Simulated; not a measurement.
# Timings for CH9Si2: PBE, CCSD(T) and more

CH9Si2 has 12 atoms, and is taken here as neutral and with spin multiplicity 2. A run at the CCSD(T)/def2-TZVPP level (241 basis functions) finished in 93 s, on 8 threads of an Arm Neoverse V2. Every run below took under five minutes.

Neighbour distances: Si–C 1.87 Å, Si–H 1.48 to 1.49 Å, C–H 1.09 Å. No bond of normal length joins CH6Si and SiH3, which come within 3.06 Å. Single points, run with an electronic-structure code. Settings: unrestricted. Each one ran with 8 threads of an Arm Neoverse V2.

| Method | Basis | Energy (hartree) | Correlation energy (hartree) | Wall time | Notes |
| --- | --- | --- | --- | --- | --- |
| BLYP-D4 | def2-TZVPP (241 functions) | −622.43559 | – | 1.3 s |  |
| PBE-D4 | def2-TZVPP (241 functions) | −622.09381 | – | 1.4 s |  |
| B97M-V | def2-TZVPP (241 functions) | −622.31800 | – | 5.5 s |  |
| r²SCAN-D4 | def2-TZVPP (241 functions) | −622.38412 | – | 2.7 s |  |
| HF | STO-3G (32 functions) | −613.77378 | – | 0.10 s |  |
| B3LYP-D4 | def2-TZVPP (241 functions) | −622.53600 | – | 1.9 s |  |
| PBE0-D4 | def2-TZVPP (241 functions) | −622.16781 | – | 2.0 s |  |
| ωB97M-V | def2-TZVPP (241 functions) | −622.36604 | – | 5.5 s |  |
| PBE-QIDH | def2-TZVPP (241 functions) | −621.98624 | – | 2.5 s | 11 frozen orbitals |
| MP2 | def2-QZVPP (467 functions) | −621.44406 | −0.46786 | 8.5 s | 11 frozen orbitals |
| RPA@PBE | def2-TZVPP (241 functions) | −621.78348 | −0.87204 | 2.4 s | 11 frozen orbitals |
| CCSD(T) | def2-TZVPP (241 functions) | −621.47519 | −0.51943 | 93 s | 11 frozen orbitals |

No ratio to PBE-D4/def2-TZVPP is drawn for the higher levels, because of different settings or searches for a lower state.

The CCSD(T)/def2-TZVPP run was launched with `dft run in.yaml --threads 8 --pin off --events-out ev --progress --plain --max-ram 19148MiB`.

Each time is the wall time of a single run on a host shared with other jobs, which makes it rough. The program was a development build of December 2026, and later builds may differ in speed. Unless noted, its times include a search for a lower state from other starts. The results hold for the settings shown, and need not be converged.
